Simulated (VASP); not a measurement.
NbSi23C24: results and run times by method

The system is a supercell of composition NbSi23C24 with a charge of +1 per cell. A run at the r²SCAN level (48 atoms, 4×4×2 k mesh) took 15 min in VASP, with 4 MPI ranks on an Intel Xeon Platinum 8488C (Sapphire Rapids).

Cell: 48 atoms, edges of 6.190, 6.190 and 15.170 Å, angles of 90°, 90° and 120°, 10.49 Å³ per atom. Single points with forces and stress, run with VASP 6.6.1. Settings: a 4×4×2 k mesh; no spin polarisation.

Method  Basis                       Largest force (eV/Å)  Wall time  Hardware                                                  Notes
PBE     PAW (C, Nb_sv, Si), 520 eV  0.035                 8.4 min    1 MPI rank, Intel Xeon 6975P-C (Granite Rapids)           also fields on a grid
r²SCAN  PAW (C, Nb_sv, Si), 580 eV  0.088                 15 min     4 MPI ranks, Intel Xeon Platinum 8488C (Sapphire Rapids)  also field gradients

No cost ratio is given, since the runs differ in hardware and settings. The time of r²SCAN includes a first step with PBE, which took 4.7 min.

Each step of the r²SCAN run was launched with:
    mpirun -np 4 vasp_std > vasp.out

Each time is the wall time of a single run on a shared host, where other jobs can slow it. Results belong to these settings; their convergence is not shown here.
